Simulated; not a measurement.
# C5H5NOSi: results and run times by method

C5H5NOSi (SMILES C#Cc1ncc([SiH3])o1) has 13 atoms, and is taken here as neutral and with spin multiplicity 1. A run at the CCSD(T)/def2-SVP level (141 basis functions) needed 1.7 min, on 2 threads of an AMD EPYC (Zen 3). Every run below took under five minutes.

Neighbour distances include: Si–C 1.88 Å, C–O 1.36 to 1.37 Å, C–N 1.31 to 1.37 Å, C–C 1.21 to 1.42 Å. Single points, computed with an electronic-structure code. Each run used 2 threads of an AMD EPYC (Zen 3).

| Method | Basis | Energy (hartree) | Correlation energy (hartree) | Wall time | Notes |
| --- | --- | --- | --- | --- | --- |
| MP2 | def2-TZVPP (329 functions) | −611.84850 | −1.31506 | 39 s | 12 frozen orbitals |
| CCSD(T) | def2-SVP (141 functions) | −611.22588 | −1.16276 | 1.7 min | 12 frozen orbitals |

No ratio is drawn from the two times, since the runs differ in settings.

Another geometry was used too. Neighbour distances include: Si–C 1.87 Å, C–O 1.35 to 1.36 Å, C–N 1.30 to 1.35 Å, C–C 1.20 to 1.41 Å. Single point, run with an electronic-structure code. Settings: def2-SVP (141 functions); no search from other starts. r²SCAN-D4 took 6.3 s on 2 threads of an AMD EPYC (Zen 3). Result: energy −612.37466 hartree, HOMO–LUMO gap 4.08 eV.

The CCSD(T)/def2-SVP run was launched with `dft run input.yaml --threads 2 --pin off --max-ram 5220MiB --events-out events.jsonl --progress --plain --runs-dir runs`.

Times are wall-clock times, each measured once on a shared host, where other jobs can slow it. The times of the program are those of a development build of December 2026. Unless noted, its times include a search for a lower state from other starts. The results hold for the settings shown, and need not be converged.
